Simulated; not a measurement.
# C9H6N2 at 2 levels of theory: results, times and hardware

C9H6N2 (SMILES C=NC(C#CC)=CC#CC#N) has 17 atoms, and is taken here as neutral and with spin multiplicity 3, which need not be its ground state. A run at the PBE0/def2-SVPD level (268 basis functions) finished in 8.7 s, on 8 threads of an Arm Neoverse V2. Every run below took under a minute.

Neighbour distances: C–N 1.15 to 1.38 Å, C–C 1.20 to 1.44 Å, C–H 1.08 to 1.09 Å. Single point, computed with an electronic-structure code. Settings: STO-6G (61 functions); restricted open-shell; density fitting. CCSD (11 frozen orbitals) took 17 s on 8 threads of an Intel Xeon Platinum 8488C (Sapphire Rapids). Result: energy −452.46038 hartree, correlation energy −0.79285 hartree.

Another geometry was used too. Neighbour distances: C–N 1.17 to 1.40 Å, C–C 1.22 to 1.46 Å, C–H 1.09 to 1.11 Å. Single point, computed with an electronic-structure code. Settings: def2-SVPD (268 functions); unrestricted. PBE0 took 8.7 s on 8 threads of an Arm Neoverse V2. Result: energy −454.94991 hartree.

The PBE0/def2-SVPD run was launched with `dft run input.yaml --threads 8 --pin off --max-ram 13920MiB --events-out events.jsonl --progress --plain --runs-dir runs`.

Each time is the wall time of a single run on a host shared with other jobs, which makes it rough. The times of the program are those of a development build of December 2026. Unless noted, its times include a search for a lower state from other starts. Results belong to these settings; their convergence is not shown here.
